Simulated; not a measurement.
# What PBE and PBE0 cost for B2As2

B2As2 has 4 atoms, and is taken here with a charge of −1 and with spin multiplicity 2. A run at the PBE0-D4/def2-TZVPD level (182 basis functions) finished in 14 s, on 2 threads of an Intel Xeon Platinum 8259CL (Cascade Lake), building on an earlier run. Every run below took under a minute.

Neighbour distances: B–As 1.84 to 2.27 Å, B–B 1.61 Å. Single points, run with an electronic-structure code. Settings: def2-TZVPD (182 functions); unrestricted; no search from other starts; started from an earlier run. Each one ran with 2 threads of an Intel Xeon Platinum 8259CL (Cascade Lake).

| Method | Energy (hartree) | Wall time |
| --- | --- | --- |
| PBE-D4 | −4520.70683 | 6.5 s |
| r²SCAN-D4 | −4521.39941 | 15 s |
| PBE0-D4 | −4520.83228 | 14 s |

No ratio to PBE-D4 is drawn for r²SCAN-D4 or PBE0-D4, because of a start from an earlier run. The highest filled level lies above zero in at least one run, where the extra charge is then held only by the finite basis.

The PBE0-D4 run was launched with `dft run in.yaml --threads 2 --pin off --events-out ev --progress --plain --max-ram 4352MiB`.

Each time is the wall time of a single run on a host shared with other jobs, which makes it rough. The program was a development build of December 2026, and later builds may differ in speed. The results hold for the settings shown, and need not be converged.
